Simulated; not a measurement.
# Timings for CHF3OSi: HF and r²SCAN

CHF3OSi (SMILES FC1O[Si]1(F)F) has 7 atoms, and is taken here as neutral and with spin multiplicity 1. A run at the r²SCAN-D4/def2-SVP level (93 basis functions) finished in 5.4 s, on 1 thread of an AMD EPYC (Zen 3). Every run below took under ten seconds.

Neighbour distances include: Si–F 1.58 Å, Si–O 1.62 Å, Si–C 1.84 Å, C–F 1.34 Å. Single points, run with an electronic-structure code. Each one ran with 1 thread of an AMD EPYC (Zen 3).

| Method | Basis | Energy (hartree) | HOMO–LUMO gap (eV) | Wall time | Notes |
| --- | --- | --- | --- | --- | --- |
| r²SCAN-D4 | def2-SVP (93 functions) | −702.42166 | 5.93 | 5.4 s | no search from other starts |
| HF | STO-3G (35 functions) | −691.53439 | – | 0.70 s |  |

No ratio is drawn from the two times, since the runs differ in settings.

The r²SCAN-D4/def2-SVP run was launched with `dft run input.yaml --threads 1 --pin off --max-ram 2610MiB --events-out events.jsonl --progress --plain --runs-dir runs`.

Each time is the wall time of a single run on a shared host, where other jobs can slow it. The times of the program are those of a development build of December 2026. Unless noted, its times include a search for a lower state from other starts. Results belong to these settings; their convergence is not shown here.
